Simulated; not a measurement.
# Timings for InHF2: PBE, RPA@PBE and more

InHF2 has 4 atoms, and is taken here with a charge of +1 and with spin multiplicity 2. A run at the RPA@PBE/def2-TZVPP level (126 basis functions) finished in 8.4 s, on 1 thread of an Arm Neoverse V1.

Neighbour distances: In–F 1.89 Å. No bond of normal length joins InF2 and H, which come within 2.19 Å. Single points, computed with an electronic-structure code. Settings: def2-TZVPP (126 functions); unrestricted; core potential. Each run used 1 thread of an Arm Neoverse V1.

| Method | Energy (hartree) | Correlation energy (hartree) | Wall time | Notes |
| --- | --- | --- | --- | --- |
| PBE | −389.95626 | – | 3.9 s |  |
| SVWN5 | −388.54719 | – | 1.8 s |  |
| r²SCAN | −390.12783 | – | 7.8 s |  |
| HF | −388.41156 | – | 5.7 s |  |
| B3LYP | −390.19837 | – | 5.7 s |  |
| PBE0-D4 | −389.94299 | – | 4.8 s |  |
| ωB97M-V | −390.02592 | – | 20 s |  |
| B2PLYP | −389.81575 | – | 9.3 s | 6 frozen orbitals |
| MP2 | −389.16918 | −0.75762 | 6.3 s | 6 frozen orbitals |
| RPA@PBE | −389.47044 | −1.12939 | 8.4 s | 6 frozen orbitals |

No ratio to PBE is drawn for the higher levels, because of searches for a lower state.

The RPA@PBE run was launched with `dft run molecule.yaml --threads 1 --pin off --max-ram 3480MiB --events-out events.jsonl --progress --plain --runs-dir runs`.

Each time is the wall time of a single run on a shared host, where other jobs can slow it. The times of the program are those of a development build of December 2026. Unless noted, its times include a search for a lower state from other starts. The results hold for the settings shown, and need not be converged.
